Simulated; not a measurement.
# The cost of calculations on C2H2Cl2Si

C2H2Cl2Si has 7 atoms, and is taken here as neutral and with spin multiplicity 1. A run at the CCSD(T)/def2-SVP level (92 basis functions) finished in 9.3 s, on 1 thread of an Intel Xeon Platinum 8375C (Ice Lake).

Neighbour distances: Si–Cl 2.10 Å, C–C 1.21 Å, C–H 1.08 Å. No bond of normal length joins C2H2 and SiCl2, which come within 3.05 Å. Single points, run with an electronic-structure code. Settings: def2-SVP (92 functions). Hardware for each run: 1 thread of an Intel Xeon Platinum 8375C (Ice Lake).

| Method | Energy (hartree) | Correlation energy (hartree) | Wall time | Notes |
| --- | --- | --- | --- | --- |
| PBE | −1286.22020 | – | 2.5 s |  |
| HF | −1284.37607 | – | 1.4 s |  |
| B3LYP | −1286.89490 | – | 3.6 s |  |
| ωB97M-V | −1286.76342 | – | 10 s |  |
| MP2 | −1284.97705 | −0.60098 | 2.0 s | 17 frozen orbitals |
| CCSD(T) | −1285.04788 | −0.67181 | 9.3 s | 17 frozen orbitals |

At the same numerical settings on the same kind of machine, B3LYP took about 1.5 times as long as PBE, and MP2 about 0.82 times. A ratio under one can come from fewer iterations or a quieter host. No ratio to PBE is drawn for ωB97M-V or CCSD(T), since the runs differ in settings. MP2 gives 89 % of the correlation energy of CCSD(T).

The CCSD(T) run was launched with `dft run job.yaml --threads 1 --pin off --max-ram 3480MiB --events-out events.jsonl --progress --plain --runs-dir runs`.

Each time is the wall time of a single run on a shared host, where other jobs can slow it. The times of the program are those of a development build of December 2026. Unless noted, its times include a search for a lower state from other starts. The results hold for the settings shown, and need not be converged.
